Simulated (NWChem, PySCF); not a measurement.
# How long does PBE0 take for C3H4O?

C3H4O (SMILES C#C.C=O) has 8 atoms, and is taken here as neutral and with spin multiplicity 1. An NMR calculation at the PBE0/pcSseg-2 level (200 basis functions) took 24 s in PySCF, on 1 thread of an Arm Neoverse V1.

Neighbour distances: C–O 1.20 Å, C–C 1.20 Å, C–H 1.06 to 1.11 Å. No bond of normal length joins CH2O and C2H2, which come within 2.31 Å. NMR calculation with field gradients, computed with PySCF 2.14.0 (with in-house routines). Settings: pcSseg-2 (200 functions); density fitting. PBE0 took 24 s on 1 thread of an Arm Neoverse V1. Result: mean C shielding 63.5 ppm, mean H shielding 25.44 ppm, HOMO–LUMO gap 6.57 eV.

Another geometry was used too. Neighbour distances: C–O 1.20 Å, C–C 1.20 Å, C–H 1.06 to 1.11 Å. No bond of normal length joins CH2O and C2H2, which come within 2.61 Å. Single point, run with NWChem 7.3.0. Settings: def2-SVP; CAM-B3LYP-D3(BJ). Result: energy −191.58930 hartree.

The CAM-B3LYP-D3(BJ)/def2-SVP run was launched with `nwchem nw.nw > nw.out`.

Times are wall-clock times, each measured once on a shared host, where other jobs can slow it. The results hold for the settings shown, and need not be converged.
